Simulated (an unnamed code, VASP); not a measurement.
# How long does HSE06 take for Hf?

The system is a crystal of composition Hf. A run at the HSE06 level (3 atoms, 3×3×5 k mesh) took 21 min in VASP, with 1 MPI rank on an AMD EPYC 7R43 (Zen 3).

Cell: 3 atoms, space group P6/mmm, edges of 4.962, 4.962 and 3.086 Å, angles of 90°, 90° and 120°, 21.94 Å³ per atom. Single points with forces and stress, run with VASP 6.6.1. Settings: plane waves to 520 eV with PAW (Hf_pv); no spin polarisation.
- PBE (6×6×6 mesh): 38 s with 1 MPI rank on an Intel Xeon Platinum 8259CL (Cascade Lake); no gap, pressure 1.5 GPa
- r²SCAN (6×6×6 mesh; also fields on a grid): 75 s with 1 MPI rank on an Intel Xeon 6975P-C (Granite Rapids); no gap, pressure 0.1 GPa
- HSE06 (3×3×5 mesh; also fields on a grid): 21 min with 1 MPI rank on an AMD EPYC 7R43 (Zen 3); no gap, pressure −0.3 GPa

No ratio to PBE is drawn for r²SCAN or HSE06, since the runs differ in hardware and settings. The times of r²SCAN and HSE06 include a first step with PBE, which took 14 s and 14 s.

The starting cell is the same as above. Relaxations of cell and atoms, run with the unnamed code. Settings: a 12×12×14 k mesh; no spin polarisation.
- PBE (plane waves to 420 eV with PAW (an earlier set)): relaxed volume 22.31 Å³/atom, no gap
- r²SCAN (plane waves to 500 eV with PAW (an earlier set); also fields on a grid): relaxed volume 22.06 Å³/atom, no gap

Each step of the HSE06 run was launched with `mpirun -np 1 vasp_std > vasp.out`.

Times are wall-clock times, each measured once on a shared host, where other jobs can slow it. The 3×3×5 mesh is coarse, and a denser one would cost more. The results hold for the settings shown, and need not be converged.
